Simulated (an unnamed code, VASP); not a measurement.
# What r²SCAN cost for NbZn2P3

The system is a crystal of composition NbZn2P3. A relaxation of cell and atoms at the r²SCAN+rVV10 level (6 atoms, 12×12×4 k mesh) finished in 2.0 min in the unnamed code, on 2 threads of an Arm Neoverse V2.

Starting cell: 6 atoms, space group P-3m1, edges of 3.404, 3.404 and 9.503 Å, angles of 90°, 90° and 120°, 15.89 Å³ per atom. Relaxation of cell and atoms, run with the unnamed code. Settings: plane waves to 500 eV with PAW; a 12×12×4 k mesh; no spin polarisation. r²SCAN+rVV10 took 2.0 min on 2 threads of an Arm Neoverse V2. Result: relaxed volume 16.39 Å³/atom, no gap.

The cell is the same as at the start above. Single point with forces and stress, run with VASP 6.6.1. Settings: plane waves to 500 eV with PAW (Nb_sv, P, Zn); a 6×6×2 k mesh; no spin polarisation; PBEsol with 1 MPI rank on an Intel Xeon (Emerald Rapids). Result: no gap, pressure 0.1 GPa, largest force 0.022 eV/Å.

The r²SCAN+rVV10 run was launched with `dft run input.yaml --threads 2 --pin off --max-ram 2211MiB --backend cpu --events-out ev --progress --plain --runs-dir out`.

Times are wall-clock times, each measured once on a host shared with other jobs, which makes it rough. The times of the unnamed code are those of a development build of December 2026. The results hold for the settings shown, and need not be converged.
